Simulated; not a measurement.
# How long does CCSD(T) take for SiH5S2?

SiH5S2 has 8 atoms, and is taken here with a charge of +1 and with spin multiplicity 1. A run at the CCSD(T)/def2-TZVPP level (196 basis functions) needed 37 s, on 2 threads of an Arm Neoverse V2. Every run below took under a minute.

Neighbour distances include: S–S 2.08 Å, Si–S 2.05 Å, S–H 1.35 Å, Si–H 1.47 Å. No bond of normal length joins SiH3S2 and H2, which come within 2.05 Å. Single points, computed with an electronic-structure code. Settings: def2-TZVPP (196 functions). Each one ran with 2 threads of an Arm Neoverse V2.
- PBE-D4: 2.0 s; energy −1088.11481 hartree
- r²SCAN-D4: 4.4 s; energy −1088.52110 hartree
- B3LYP-D4: 2.7 s; energy −1088.67497 hartree
- PBE0-D4: 2.9 s; energy −1088.20532 hartree, HOMO–LUMO gap 5.01 eV
- ωB97M-V: 8.5 s; energy −1088.52324 hartree
- CCSD(T) (15 frozen orbitals): 37 s; energy −1087.20438 hartree, correlation energy −0.56268 hartree

With matching settings and hardware, r²SCAN-D4 took about 2.1 times as long as PBE-D4, ωB97M-V about 4.2 times and CCSD(T) about 18 times.

The CCSD(T) run was launched with `dft run in.yaml --threads 2 --pin off --events-out ev --progress --plain --max-ram 4352MiB`.

Times are wall-clock times, each measured once on a host shared with other jobs, which makes it rough. The program was a development build of December 2026, and later builds may differ in speed. Unless noted, its times include a search for a lower state from other starts. Results belong to these settings; their convergence is not shown here.
